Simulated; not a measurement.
# How long does CCSD(T) take for BSiH4SOF?

BSiH4SOF (SMILES FB(S)O[SiH3]) has 9 atoms, and is taken here as neutral and with spin multiplicity 1. A run at the CCSD(T)/def2-TZVPP level (233 basis functions) finished in 2.8 min, on 4 threads of an Arm Neoverse N1. Every run below took under five minutes.

Neighbour distances include: Si–O 1.65 Å, B–S 1.82 Å, B–F 1.33 Å, B–O 1.34 Å. Single points, run with an electronic-structure code. Each one ran with 4 threads of an Arm Neoverse N1.

| Method | Basis | Energy (hartree) | Correlation energy (hartree) | HOMO–LUMO gap (eV) | Dipole (D) | Wall time | Notes |
| --- | --- | --- | --- | --- | --- | --- | --- |
| BLYP-D4 | def2-TZVPP (233 functions) | −890.27074 | – | 5.58 | – | 3.0 s |  |
| revPBE-D4 | def2-TZVPP (233 functions) | −890.10681 | – | 5.70 | – | 3.0 s |  |
| B97M-V | def2-TZVPP (233 functions) | −890.07520 | – | 6.19 | – | 14 s |  |
| r²SCAN-D4 | def2-TZVPP (233 functions) | −890.15042 | – | 6.36 | 0.88 | 7.5 s | also forces |
| HSE06-D4 | def2-TZVPP (233 functions) | −889.80250 | – | 6.99 | – | 4.9 s |  |
| PBE0-D4 | def2-TZVPP (233 functions) | −889.82609 | – | 7.77 | – | 4.5 s |  |
| ωB97X-V | def2-TZVPP (233 functions) | −890.12517 | – | 12.17 | – | 12 s |  |
| B2PLYP | def2-TZVPP (233 functions) | −889.92544 | – | – | – | 7.5 s | 13 frozen orbitals |
| MP2 | def2-QZVPP (431 functions) | −889.06443 | −0.94919 | – | – | 28 s | 13 frozen orbitals |
| RPA@PBE | def2-TZVPP (233 functions) | −889.44565 | −1.42768 | – | – | 7.0 s | 13 frozen orbitals |
| CCSD(T) | def2-TZVPP (233 functions) | −889.03405 | −0.94874 | – | – | 2.8 min | 13 frozen orbitals |

With matching settings and hardware, B2PLYP/def2-TZVPP took about 2.5 times as long as BLYP-D4/def2-TZVPP, RPA@PBE/def2-TZVPP about 2.4 times and CCSD(T)/def2-TZVPP about 57 times. No ratio to BLYP-D4/def2-TZVPP is drawn for r²SCAN-D4/def2-TZVPP or MP2/def2-QZVPP, since the runs differ in settings.

Neighbour distances at the start include: Si–O 1.63 Å, B–S 1.81 Å, B–F 1.34 Å, B–O 1.31 Å. Geometry optimisation, computed with an electronic-structure code. Settings: def2-TZVP (191 functions). PBE0-D4 took 95 s on one NVIDIA H100 GPU and 2 threads of an AMD EPYC 7R13 (Zen 3). Result: energy −889.82507 hartree, dipole 0.95 D.

The CCSD(T)/def2-TZVPP run was launched with `dft run in.yaml --threads 4 --pin off --events-out ev --progress --plain --max-ram 10444MiB`.

Each time is the wall time of a single run on a host shared with other jobs, which makes it rough. Other jobs may have used the GPU too. The times of the program are those of a development build of December 2026. Unless noted, its times include a search for a lower state from other starts. Results belong to these settings; their convergence is not shown here.
